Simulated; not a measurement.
# Rb2ClF at 5 levels of theory: results, times and hardware

The system is a crystal of composition Rb2ClF. A run at the G₀W₀@PBE level (4 atoms, 4×4×2 k mesh) needed 70 s, on 2 threads of an Intel Xeon 6975P-C (Granite Rapids).

Cell: 4 atoms, space group P4/mmm, edges of 4.421, 4.421 and 6.256 Å, angles of 90°, 30.57 Å³ per atom. Single points, run with an electronic-structure code. Settings: no spin polarisation.

| Method | Basis | k mesh | Gap (eV) | Pressure (GPa) | Wall time | Hardware | Notes |
| --- | --- | --- | --- | --- | --- | --- | --- |
| PBE | PAW, 420 eV | 6×6×4 | 4.80 | 0.8 | 3.0 s | 2 threads, Intel Xeon 6975P-C (Granite Rapids) | also forces, stress, bands on a path and fields on a grid |
| r²SCAN | PAW, 500 eV | 6×6×4 | 5.42 | 0.0 | 4.0 s | 2 threads, Intel Xeon 6975P-C (Granite Rapids) | also forces, stress and bands on a path |
| HSE06 | PAW, 420 eV | 4×4×2 | 6.57 | 0.4 | 70 s | 4 threads, Intel Xeon at 2.5 GHz (Skylake/Cascade Lake) | also forces and stress |
| HSE06 | PAW, 420 eV | 4×4×4 | 6.58 | 0.4 | 46 s | 2 threads, Intel Xeon 6975P-C (Granite Rapids) | also forces, stress and bands on a path |
| PBE0 | PAW, 420 eV | 4×4×4 | 7.33 | 0.4 | 51 s | 2 threads, Intel Xeon 6975P-C (Granite Rapids) | also forces, stress and bands on a path |
| G₀W₀@PBE | PAW, 420 eV | 4×4×2 | 7.59 | – | 70 s | 2 threads, Intel Xeon 6975P-C (Granite Rapids) | 364 empty bands; screening to 120 eV; contour deformation |

No ratio to PBE is drawn for the higher levels, since the runs differ in hardware or settings. The 7.59 eV of G₀W₀@PBE is a quasiparticle gap; its starting point has 4.80 eV.

Starting cell: 4 atoms, space group P4/mmm, edges of 4.482, 4.482 and 6.338 Å, angles of 90°, 31.83 Å³ per atom. Relaxation of cell and atoms, computed with an electronic-structure code. Further output: fields on a grid. Settings: plane waves to 500 eV with PAW; a 6×6×4 k mesh; no spin polarisation. r²SCAN took 13 s on 2 threads of an Intel Xeon 6975P-C (Granite Rapids). Result: relaxed volume 30.57 Å³/atom, gap 5.42 eV.

The G₀W₀@PBE run was launched with `dft run input.yaml --threads 2 --pin off --max-ram 2211MiB --backend cpu --events-out ev --progress --plain --runs-dir out`.

Times are wall-clock times, each measured once on a shared host, where other jobs can slow it. The program was a development build of December 2026, and later builds may differ in speed. Gaps are read on the k mesh, which can miss the band edges. Results belong to these settings; their convergence is not shown here.
